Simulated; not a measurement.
CH4BLi: results and run times by method

CH4BLi has 7 atoms, and is taken here as neutral and with spin multiplicity 1. A run at the CCSD(T)/def2-TZVPP level (137 basis functions) needed 73 s, on 2 threads of an Intel Xeon at 2.5 GHz.

Neighbour distances include: B–C 1.60 Å, Li–C 2.51 Å, Li–B 2.14 Å, C–H 1.11 to 1.16 Å. The geometry need not be a minimum. Single points with forces, computed with an electronic-structure code. Settings: def2-TZVPP (137 functions). Hardware for each run: 2 threads of an Intel Xeon at 2.5 GHz.

Method     Energy (hartree)  Correlation energy (hartree)  HOMO–LUMO gap (eV)  Dipole (D)  Wall time  Notes
PBE-D4     −72.67634         –                             –                   5.00        3.4 s
r²SCAN-D4  −72.74996         –                             –                   5.29        4.7 s
PBE0-D4    −72.69386         –                             2.82                5.25        3.5 s
ωB97M-V    −72.74905         –                             –                   5.30        10 s
CCSD(T)    −72.62399         −0.37953                      –                   –           73 s       2 frozen orbitals

At the same numerical settings on the same kind of machine, r²SCAN-D4 took about 1.4 times as long as PBE-D4, ωB97M-V about 2.9 times and CCSD(T) about 21 times.

The CCSD(T) run was launched with:
    dft run in.yaml --threads 2 --pin off --events-out ev --progress --plain --max-ram 3481MiB

Each time is the wall time of a single run on a host shared with other jobs, which makes it rough. The times of the program are those of a development build of December 2026. Unless noted, its times include a search for a lower state from other starts. Results belong to these settings; their convergence is not shown here.
